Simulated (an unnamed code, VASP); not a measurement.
# The cost of calculations on CuTlO2

The system is a crystal of composition CuTlO2. A run at the HSE06 level (4 atoms, 6×6×2 k mesh) finished in 25 s in the unnamed code, on 4 threads of an Arm Neoverse V1.

Cell: 4 atoms, space group P3m1, edges of 3.449, 3.449 and 5.647 Å, angles of 90°, 90° and 120°, 14.55 Å³ per atom. Single points with forces and stress, run with the unnamed code. Settings: no spin polarisation.
- PBE (plane waves to 420 eV with PAW; 6×6×4 mesh): 1.4 s on 4 threads of an Arm Neoverse V1; no gap, pressure 4.6 GPa, largest force 0.178 eV/Å
- r²SCAN (plane waves to 500 eV with PAW; 9×9×4 mesh): 9.6 s on 2 threads of an Arm Neoverse V1; no gap, pressure 0.0 GPa, largest force 0.010 eV/Å
- HSE06 (plane waves to 420 eV with PAW; 6×6×2 mesh): 25 s on 4 threads of an Arm Neoverse V1; no gap, pressure −0.3 GPa, largest force 1.044 eV/Å

No ratio to PBE is drawn for r²SCAN or HSE06, since the runs differ in hardware or settings.

Starting cell: 4 atoms, space group P3m1, edges of 3.491, 3.491 and 5.755 Å, angles of 90°, 90° and 120°, 15.18 Å³ per atom. Relaxations of cell and atoms, computed with VASP 6.6.1. Settings: a 12×12×4 k mesh; no spin polarisation. Each one ran with 1 MPI rank on an AMD EPYC (Zen 5).
- PBEsol (plane waves to 600 eV with PAW (Cu, O, Tl_d)): relaxed volume 14.37 Å³/atom, no gap
- r²SCAN (plane waves to 660 eV with PAW (Cu, O, Tl_d)): relaxed volume 14.61 Å³/atom, no gap

The HSE06 run was launched with `dft run input.yaml --threads 4 --pin off --max-ram 3686MiB --backend cpu --events-out ev --progress --plain --runs-dir out`.

Each time is the wall time of a single run on a host shared with other jobs, which makes it rough. The unnamed code was a development build of December 2026, and later builds may differ in speed. The 6×6×2 mesh is coarse, and a denser one would cost more. Results belong to these settings; their convergence is not shown here.
